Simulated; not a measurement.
# What PBEsol and HSE06 cost for Al32P31H

The system is a supercell of composition Al32P31H with a charge of −1 per cell. A run at the HSE06 level (64 atoms, 1×1×1 shifted k mesh) needed 32 s, on one NVIDIA GB300 GPU and 8 threads of an Arm Neoverse V2.

Cell: 64 atoms, edges of 10.940 Å, angles of 90°, 20.46 Å³ per atom. Single point with forces, populations and analysis of states, run with an electronic-structure code. Settings: plane waves to 420 eV with PAW; a 1×1×1 shifted k mesh; spin-polarised; symmetry off. HSE06 took 32 s on one NVIDIA GB300 GPU and 8 threads of an Arm Neoverse V2. Result: largest force 0.091 eV/Å.

At one k point in this cell, the results of HSE06 may be off.

Starting cell: 64 atoms, edges of 10.940 Å, angles of 90°, 20.46 Å³ per atom. Its atoms' positions may differ from those above. Relaxation of the atoms, run with an electronic-structure code. Further output: populations. Settings: plane waves to 420 eV with PAW; a 1×1×1 shifted k mesh; spin-polarised; symmetry off. PBEsol took 30 s on one NVIDIA GB300 GPU and 8 threads of an Arm Neoverse V2. Result: gap 0.40 eV, net moment 1.00 μB.

The HSE06 run was launched with `dft run in.yaml --threads 8 --pin off --max-ram 118750MiB --runs-dir r --events-out ev --progress --plain --backend cuda --devices 0,`.

Each time is the wall time of a single run on a shared host, where other jobs can slow it. Other jobs may have used the GPU too. The times of the program are those of a development build of December 2026. With spin, its times can include a search for a lower state. Gaps lie between the cell's highest filled and lowest empty level on the k mesh. Some runs may not have reached the lowest state. Results belong to these settings; their convergence is not shown here.
